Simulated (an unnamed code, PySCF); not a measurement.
# Timings for C6H9O: PW91, CCSD(T) and more

C6H9O (SMILES COC1=C[CH+]CC1) has 16 atoms, and is taken here with a charge of +1 and with spin multiplicity 1. A run at the CCSD(T)/def2-SVP level (143 basis functions) finished in 30 s in the unnamed code, on 4 threads of an Arm Neoverse V1.

Neighbour distances: C–O 1.27 to 1.43 Å, C–C 1.36 to 1.53 Å, C–H 1.08 to 1.09 Å. NMR calculations, computed with PySCF 2.14.0 (with in-house routines). Settings: pcSseg-1 (164 functions); density fitting. Each run used 1 thread of an Intel Xeon Platinum 8488C (Sapphire Rapids).

| Method | Mean C shielding (ppm) | Mean H shielding (ppm) | HOMO–LUMO gap (eV) | Notes |
| --- | --- | --- | --- | --- |
| PW91 | 60.1 | 26.46 | 3.91 | also field gradients and a triplet excitation |
| HSE06 | 63.9 | 26.53 | 5.15 |  |
| PBE0 | 64.8 | 26.52 | 5.93 | also field gradients |

No ratio to PW91 is drawn for HSE06 or PBE0, since the runs differ in settings.

Another geometry was used too. Neighbour distances: C–O 1.28 to 1.45 Å, C–C 1.37 to 1.53 Å, C–H 1.09 to 1.11 Å. Single points, run with the unnamed code. Each run used 4 threads of an Arm Neoverse V1.

| Method | Basis | Energy (hartree) | Correlation energy (hartree) | Wall time | Notes |
| --- | --- | --- | --- | --- | --- |
| MP2 | def2-TZVPP (343 functions) | −308.36231 | −1.18314 | 8.7 s | 7 frozen orbitals |
| CCSD(T) | def2-SVP (143 functions) | −307.89948 | −1.06778 | 30 s | 7 frozen orbitals |

No cost ratio is given, since the runs differ in settings.

Another geometry was used too. Neighbour distances: C–O 1.27 to 1.42 Å, C–C 1.35 to 1.53 Å, C–H 1.07 to 1.09 Å. Single point, computed with the unnamed code. Settings: def2-SVP (143 functions); no search from other starts. r²SCAN-D4 took 1.9 s on 4 threads of an Arm Neoverse V1. Result: energy −308.59174 hartree.

The CCSD(T)/def2-SVP run was launched with `dft run input.yaml --threads 4 --pin off --max-ram 7830MiB --events-out events.jsonl --progress --plain --runs-dir runs`.

Times are wall-clock times, each measured once on a shared host, where other jobs can slow it. The times of the unnamed code are those of a development build of December 2026. Unless noted, its times include a search for a lower state from other starts. Results belong to these settings; their convergence is not shown here.
